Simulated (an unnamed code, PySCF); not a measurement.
# How long does PBE0 take for C4H5NO?

C4H5NO (SMILES Cc1cnoc1) has 11 atoms, and is taken here as neutral and with spin multiplicity 1. A TDDFT calculation at the PBE0/def2-SVPD level (163 basis functions) finished in 14 s in PySCF, on 1 thread of an Arm Neoverse V1.

Neighbour distances include: N–O 1.35 Å, C–O 1.34 Å, C–N 1.30 Å, C–C 1.37 to 1.49 Å. TDDFT calculations with polarisability, computed with PySCF 2.14.0 (with in-house routines). Settings: def2-SVPD (163 functions); density fitting. Each run used 1 thread of an Arm Neoverse V1.
- BP86 (1 singlet and 2 triplets): 16 s; lowest singlet excitation 5.92 eV, HOMO–LUMO gap 5.04 eV
- PBE (6 singlets and 5 triplets): 20 s; lowest singlet excitation 5.91 eV, HOMO–LUMO gap 5.04 eV
- PBE0 (6 singlets and 2 triplets): 14 s; lowest singlet excitation 6.33 eV, HOMO–LUMO gap 7.10 eV

No ratio to PBE is drawn for PBE0, since the runs differ in settings.

Neighbour distances include: N–O 1.35 Å, C–O 1.34 Å, C–N 1.30 Å, C–C 1.37 to 1.49 Å. Single point, run with the unnamed code. Settings: def2-SVP (109 functions); no search from other starts. r²SCAN-D4 result: energy −284.98164 hartree.

The r²SCAN-D4/def2-SVP run was launched with `dft run input.yaml --threads 2 --pin off --max-ram 4350MiB --events-out events.jsonl --progress --plain --runs-dir runs`.

Each time is the wall time of a single run on a host shared with other jobs, which makes it rough. The unnamed code was a development build of December 2026. The results hold for the settings shown, and need not be converged.
